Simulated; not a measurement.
# How long does CCSD(T) take for AlSiNH3?

AlSiNH3 has 6 atoms, and is taken here with a charge of −1 and with spin multiplicity 1. A run at the CCSD(T)/def2-TZVPPD level (184 basis functions) needed 7.5 s, on 2 threads of an AMD EPYC 9R45 (Zen 5). Every run below took under ten seconds.

Neighbour distances include: Si–N 1.69 Å, Al–N 1.93 Å, Si–H 1.57 Å, Al–H 1.71 Å. Single points, computed with an electronic-structure code. Settings: def2-TZVPPD (184 functions). Each one ran with 2 threads of an AMD EPYC 9R45 (Zen 5).
- PBE-D4: 0.80 s; energy −588.17883 hartree
- r²SCAN-D4: 1.6 s; energy −588.43566 hartree
- B3LYP-D4: 1.0 s; energy −588.58623 hartree
- PBE0-D4: 0.90 s; energy −588.22544 hartree, HOMO–LUMO gap 2.33 eV
- ωB97M-V: 2.8 s; energy −588.46943 hartree
- CCSD(T) (11 frozen orbitals): 7.5 s; energy −587.53899 hartree, correlation energy −0.46469 hartree

With matching settings and hardware, ωB97M-V took about 1.8 times as long as r²SCAN-D4, and CCSD(T) about 4.8 times. No ratio to r²SCAN-D4 is drawn for PBE0-D4, because of a very short run.

The CCSD(T) run was launched with `dft run in.yaml --threads 2 --pin off --events-out ev --progress --plain --max-ram 4352MiB`.

Each time is the wall time of a single run on a shared host, where other jobs can slow it. The times of the program are those of a development build of December 2026. Unless noted, its times include a search for a lower state from other starts. The results hold for the settings shown, and need not be converged.
